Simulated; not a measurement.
# C6H5S2 at 3 levels of theory: results, times and hardware

C6H5S2 (SMILES C#CCc1cs[cH+]s1) has 13 atoms, and is taken here with a charge of +1 and with spin multiplicity 1. A run at the CCSD(T)/def2-SVP level (145 basis functions) took 27 s, on 4 threads of an Arm Neoverse V2. Every run below took under a minute.

Neighbour distances: C–S 1.68 to 1.74 Å, C–C 1.21 to 1.51 Å, C–H 1.08 to 1.10 Å. Single points, run with an electronic-structure code. Hardware for each run: 4 threads of an Arm Neoverse V2.

| Method | Basis | Energy (hartree) | Correlation energy (hartree) | Wall time | Notes |
| --- | --- | --- | --- | --- | --- |
| MP2 | def2-TZVPP (340 functions) | −1026.23191 | −1.27769 | 10 s | 16 frozen orbitals |
| CCSD(T) | def2-SVP (145 functions) | −1025.54983 | −1.13970 | 27 s | 16 frozen orbitals |

No cost ratio is given, since the runs differ in settings.

Another geometry was used too. Neighbour distances: C–S 1.68 to 1.74 Å, C–C 1.20 to 1.49 Å, C–H 1.05 to 1.09 Å. Single point, computed with an electronic-structure code. Settings: def2-SVP (145 functions); no search from other starts. r²SCAN-D4 took 2.0 s on 4 threads of an Arm Neoverse V2. Result: energy −1027.06760 hartree.

The CCSD(T)/def2-SVP run was launched with `dft run input.yaml --threads 4 --pin off --max-ram 7830MiB --events-out events.jsonl --progress --plain --runs-dir runs`.

Each time is the wall time of a single run on a host shared with other jobs, which makes it rough. The program was a development build of December 2026, and later builds may differ in speed. Unless noted, its times include a search for a lower state from other starts. Results belong to these settings; their convergence is not shown here.
